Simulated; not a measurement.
# NaGeSiH5 at 2 levels of theory: results, times and hardware

NaGeSiH5 has 8 atoms, and is taken here as neutral and with spin multiplicity 1. A run at the r²SCAN-D4/def2-SVP level (90 basis functions) took 4.2 s, on 1 thread of an Intel Xeon at 2.5 GHz (Skylake/Cascade Lake). Every run below took under ten seconds.

Neighbour distances include: Ge–Si 2.45 Å, Na–Ge 2.80 Å, Ge–H 1.69 Å, Si–H 1.51 Å. Single points, run with an electronic-structure code. Each run used 1 thread of an Intel Xeon at 2.5 GHz (Skylake/Cascade Lake).

| Method | Basis | Energy (hartree) | Wall time | Notes |
| --- | --- | --- | --- | --- |
| r²SCAN-D4 | def2-SVP (90 functions) | −2531.22076 | 4.2 s | no search from other starts |
| HF | STO-3G (41 functions) | −2499.92622 | 0.61 s |  |

No cost ratio is given, since the runs differ in settings.

The r²SCAN-D4/def2-SVP run was launched with `dft run input.yaml --threads 1 --pin off --max-ram 2610MiB --events-out events.jsonl --progress --plain --runs-dir runs`.

Times are wall-clock times, each measured once on a host shared with other jobs, which makes it rough. The times of the program are those of a development build of December 2026. Unless noted, its times include a search for a lower state from other starts. The results hold for the settings shown, and need not be converged.
